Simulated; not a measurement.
# AlSiH3OClF at 2 levels of theory: results, times and hardware

AlSiH3OClF has 8 atoms, and is taken here as neutral and with spin multiplicity 1. A run at the r²SCAN-D4/def2-SVP level (97 basis functions) finished in 6.6 s, on 1 thread of an AMD EPYC (Zen 3). Every run below took under ten seconds.

Neighbour distances include: Al–Cl 2.05 Å, Al–Si 2.64 Å, Al–F 1.67 Å, Si–O 1.64 Å. Single points, run with an electronic-structure code. Each one ran with 1 thread of an AMD EPYC (Zen 3).

| Method | Basis | Energy (hartree) | HOMO–LUMO gap (eV) | Wall time | Notes |
| --- | --- | --- | --- | --- | --- |
| r²SCAN-D4 | def2-SVP (97 functions) | −1168.49587 | 2.67 | 6.6 s | no search from other starts |
| HF | STO-3G (40 functions) | −1152.91936 | – | 0.73 s |  |

No ratio is drawn from the two times, since the runs differ in settings.

The r²SCAN-D4/def2-SVP run was launched with `dft run input.yaml --threads 1 --pin off --max-ram 2610MiB --events-out events.jsonl --progress --plain --runs-dir runs`.

Times are wall-clock times, each measured once on a host shared with other jobs, which makes it rough. The program was a development build of December 2026, and later builds may differ in speed. Unless noted, its times include a search for a lower state from other starts. Results belong to these settings; their convergence is not shown here.
